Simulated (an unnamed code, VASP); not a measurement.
# What PBE and r²SCAN cost for BaIrF6

The system is a crystal of composition BaIrF6. A run at the r²SCAN level (8 atoms, 4×4×4 k mesh) finished in 4.4 min in VASP, with 1 MPI rank on an AMD EPYC (Zen 5).

Cell: 8 atoms, space group R-3, edges of 4.912 Å, angles of 97.7°, 14.38 Å³ per atom. Single points with forces and stress, computed with VASP 6.6.1. Settings: no spin polarisation.
- PBE (plane waves to 520 eV with PAW (Ba_sv, F, Ir); 6×6×6 mesh): 5.9 min with 1 MPI rank on an Intel Xeon Platinum 8175M (Skylake); no gap, pressure 6.1 GPa, largest force 0.707 eV/Å
- PBEsol (plane waves to 600 eV with PAW (Ba_sv, F, Ir); 5×5×5 mesh; also fields on a grid): 93 s with 1 MPI rank on an AMD EPYC (Zen 5); no gap, pressure 1.3 GPa, largest force 0.385 eV/Å
- r²SCAN (plane waves to 660 eV with PAW (Ba_sv, F, Ir); 4×4×4 mesh): 4.4 min with 1 MPI rank on an AMD EPYC (Zen 5); no gap, pressure 2.3 GPa, largest force 0.512 eV/Å

No ratio to PBE is drawn for r²SCAN, since the runs differ in hardware and settings. The time of r²SCAN includes a first step with PBE, which took 65 s.

The starting cell is the same as above. Relaxation of cell and atoms, computed with the unnamed code. Settings: plane waves to 500 eV with PAW (an earlier set); a 5×5×5 k mesh; no spin polarisation; r²SCAN. Result: relaxed volume 14.25 Å³/atom, no gap.

Each step of the r²SCAN (VASP) run was launched with `mpirun -np 1 vasp_std > vasp.out`.

Each time is the wall time of a single run on a host shared with other jobs, which makes it rough. Results belong to these settings; their convergence is not shown here.
